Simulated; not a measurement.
# The cost of calculations on CaNi5

The system is a crystal of composition CaNi5. A relaxation of cell and atoms at the r²SCAN level (6 atoms, 9×9×10 k mesh) finished in 3.1 min, on 4 threads of an Arm Neoverse V2.

Starting cell: 6 atoms, space group P6/mmm, edges of 4.928, 4.928 and 3.943 Å, angles of 90°, 90° and 120°, 13.82 Å³ per atom. Relaxations of cell and atoms, computed with an electronic-structure code. Further output: populations. Settings: spin-polarised.
- PBE (plane waves to 420 eV with PAW; 12×12×10 mesh): 5.8 min on 1 thread of an Arm Neoverse V1; relaxed volume 13.83 Å³/atom, no gap, net moment 2.25 μB
- r²SCAN (plane waves to 500 eV with PAW; 9×9×10 mesh): 3.1 min on 4 threads of an Arm Neoverse V2; relaxed volume 13.39 Å³/atom, no gap, net moment 2.62 μB

No ratio is drawn from the two times, since the runs differ in hardware and settings.

The r²SCAN run was launched with `dft run input.yaml --threads 4 --pin off --max-ram 8192MiB --backend cpu --events-out ev --progress --plain --runs-dir out`.

Each time is the wall time of a single run on a shared host, where other jobs can slow it. The program was a development build of December 2026, and later builds may differ in speed. With spin, its times can include a search for a lower state. Some runs may not have reached the lowest state. Results belong to these settings; their convergence is not shown here.
